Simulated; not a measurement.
# What PBEsol and PBE0 cost for CH3FS

CH3FS has 6 atoms, and is taken here with a charge of −1 and with spin multiplicity 2. A run at the PBE0/def2-TZVPD level (150 basis functions) took 3.9 s, on 1 thread of an Intel Xeon 6975P-C (Granite Rapids). Every run below took under ten seconds.

Neighbour distances: C–S 1.82 Å, C–F 1.38 Å, S–H 1.35 Å, C–H 1.09 Å. Single point, run with an electronic-structure code. Settings: def2-TZVPD (150 functions); unrestricted; no search from other starts. PBE0 took 3.9 s on 1 thread of an Intel Xeon 6975P-C (Granite Rapids). Result: energy −537.68595 hartree.

Another geometry was used too. Neighbour distances: C–S 1.79 Å, C–F 1.37 Å, S–H 1.34 Å, C–H 1.09 Å. Single point, computed with an electronic-structure code. Settings: def2-TZVP (117 functions); unrestricted. PBEsol took 7.0 s on 2 threads of an Arm Neoverse V1. Result: energy −536.51552 hartree.

The PBE0/def2-TZVPD run was launched with `dft run input.yaml --threads 1 --pin off --max-ram 2610MiB --events-out events.jsonl --progress --plain --runs-dir runs`.

Each time is the wall time of a single run on a host shared with other jobs, which makes it rough. The program was a development build of December 2026, and later builds may differ in speed. Unless noted, its times include a search for a lower state from other starts. Results belong to these settings; their convergence is not shown here.
